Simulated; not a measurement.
# CH6B2Si: results and run times by method

CH6B2Si (SMILES CB1B[SiH2]1) has 10 atoms, and is taken here as neutral and with spin multiplicity 1. A run at the CCSD(T)/def2-TZVPP level (219 basis functions) finished in 56 s, on 2 threads of an Arm Neoverse V2.

Neighbour distances include: B–Si 1.88 to 2.37 Å, B–C 1.53 Å, B–B 1.52 Å, Si–H 1.49 Å. Single points, run with an electronic-structure code. Hardware for each run: 2 threads of an Arm Neoverse V2.

| Method | Basis | Energy (hartree) | Correlation energy (hartree) | HOMO–LUMO gap (eV) | Dipole (D) | Wall time | Notes |
| --- | --- | --- | --- | --- | --- | --- | --- |
| LDA | def2-TZVPP (219 functions) | −378.73594 | – | 2.91 | – | 1.3 s |  |
| revPBE-D4 | def2-TZVPP (219 functions) | −380.80626 | – | 2.97 | – | 2.2 s |  |
| B97M-V | def2-TZVPP (219 functions) | −380.82502 | – | 3.25 | – | 9.0 s |  |
| r²SCAN-D4 | def2-TZVPP (219 functions) | −380.78143 | – | 3.26 | 2.06 | 5.5 s | also forces |
| HSE06-D4 | def2-TZVPP (219 functions) | −380.61113 | – | 3.79 | – | 3.1 s |  |
| LC-ωPBE | def2-TZVPP (219 functions) | −380.68998 | – | 8.84 | – | 2.9 s |  |
| PBE0-D4 | def2-TZVPP (219 functions) | −380.62455 | – | 4.55 | – | 2.8 s |  |
| PBE-QIDH | def2-TZVPP (219 functions) | −380.51195 | – | – | – | 6.5 s | 8 frozen orbitals |
| MP2 | def2-QZVPP (421 functions) | −380.15369 | −0.53639 | – | – | 21 s | 8 frozen orbitals |
| RPA@PBE | def2-TZVPP (219 functions) | −380.47636 | −0.91488 | – | – | 6.5 s | 8 frozen orbitals |
| CCSD(T) | def2-TZVPP (219 functions) | −380.18282 | −0.57820 | – | – | 56 s | 8 frozen orbitals |

At the same numerical settings on the same kind of machine, PBE-QIDH/def2-TZVPP took about 5.0 times as long as LDA/def2-TZVPP, RPA@PBE/def2-TZVPP about 5.0 times and CCSD(T)/def2-TZVPP about 43 times. No ratio to LDA/def2-TZVPP is drawn for r²SCAN-D4/def2-TZVPP or MP2/def2-QZVPP, since the runs differ in settings.

The CCSD(T)/def2-TZVPP run was launched with `dft run in.yaml --threads 2 --pin off --events-out ev --progress --plain --max-ram 4352MiB`.

Each time is the wall time of a single run on a shared host, where other jobs can slow it. The program was a development build of December 2026, and later builds may differ in speed. Unless noted, its times include a search for a lower state from other starts. Results belong to these settings; their convergence is not shown here.
